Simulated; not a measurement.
# C3H5F3: results and run times by method

C3H5F3 (SMILES CC(F)(F)CF) has 11 atoms, and is taken here as neutral and with spin multiplicity 3, which need not be its ground state. A run at the ωB97/def2-TZVP level (216 basis functions) took 31 s, on 4 threads of an Arm Neoverse V2. Every run below took under a minute.

Neighbour distances: C–F 1.36 to 1.37 Å, C–C 1.50 to 1.52 Å, C–H 1.09 Å. Single point with forces, computed with an electronic-structure code. Settings: def2-TZVP (216 functions); unrestricted. ωB97 took 31 s on 4 threads of an Arm Neoverse V2. Result: energy −416.63606 hartree, dipole 1.72 D.

Another geometry was used too. Neighbour distances: C–F 1.36 to 1.37 Å, C–C 1.51 to 1.54 Å, C–H 1.09 Å. Single point, computed with an electronic-structure code. Settings: def2-SVP (109 functions); unrestricted; no search from other starts. r²SCAN-D4 took 2.9 s on 2 threads of an Intel Xeon 6975P-C (Granite Rapids). Result: energy −416.02367 hartree.

The ωB97/def2-TZVP run was launched with `dft run in.yaml --threads 4 --pin off --events-out ev --progress --plain --max-ram 10444MiB`.

Each time is the wall time of a single run on a shared host, where other jobs can slow it. The times of the program are those of a development build of December 2026. Unless noted, its times include a search for a lower state from other starts. The results hold for the settings shown, and need not be converged.
